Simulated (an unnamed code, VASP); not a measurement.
# How long does HSE06 take for CuTlS2?

The system is a crystal of composition CuTlS2. A run at the HSE06 level (4 atoms, 4×4×2 k mesh) finished in 30 min in VASP, with 1 MPI rank on an AMD EPYC 7R13 (Zen 3).

Cell: 4 atoms, space group P-4m2, edges of 3.995, 3.995 and 5.596 Å, angles of 90°, 22.33 Å³ per atom. Single points with forces and stress, run with VASP 6.6.1. Settings: no spin polarisation.
- PBE (plane waves to 600 eV with PAW (Cu, S, Tl_d); 4×4×4 mesh): 51 s with 1 MPI rank on an AMD EPYC (Zen 5); no gap, pressure 2.4 GPa, largest force 0.093 eV/Å
- r²SCAN (plane waves to 520 eV with PAW (Cu, S, Tl_d); 6×6×4 mesh): 4.2 min with 1 MPI rank on an Intel Xeon Platinum 8259CL (Cascade Lake); no gap, pressure 0.0 GPa, largest force 0.020 eV/Å
- HSE06 (plane waves to 520 eV with PAW (Cu, S, Tl_d); 4×4×2 mesh): 30 min with 1 MPI rank on an AMD EPYC 7R13 (Zen 3); gap 0.05 eV, pressure −0.2 GPa, largest force 0.546 eV/Å
- PBE0 (plane waves to 520 eV with PAW (Cu, S, Tl_d); 4×4×4 mesh; also fields on a grid): 13 min with 4 MPI ranks on an Intel Xeon Platinum 8488C (Sapphire Rapids); gap 0.68 eV, pressure −0.7 GPa, largest force 0.644 eV/Å

No ratio to PBE is drawn for r²SCAN, HSE06 or PBE0, since the runs differ in hardware and settings. The times of r²SCAN, HSE06 and PBE0 include a first step with PBE, which took 83 s, 29 s and 15 s.

Starting cell: 4 atoms, space group P-4m2, edges of 3.956, 3.956 and 5.573 Å, angles of 90°, 21.80 Å³ per atom. Relaxation of cell and atoms, run with the unnamed code. Settings: plane waves to 500 eV with PAW; a 6×6×4 k mesh; no spin polarisation; r²SCAN+rVV10. Result: relaxed volume 21.99 Å³/atom, no gap.

Each step of the HSE06 run was launched with `mpirun -np 1 vasp_std > vasp.out`.

Times are wall-clock times, each measured once on a shared host, where other jobs can slow it. The unnamed code was a development build of December 2026. Gaps are read on the k mesh, which can miss the band edges. Results belong to these settings; their convergence is not shown here.
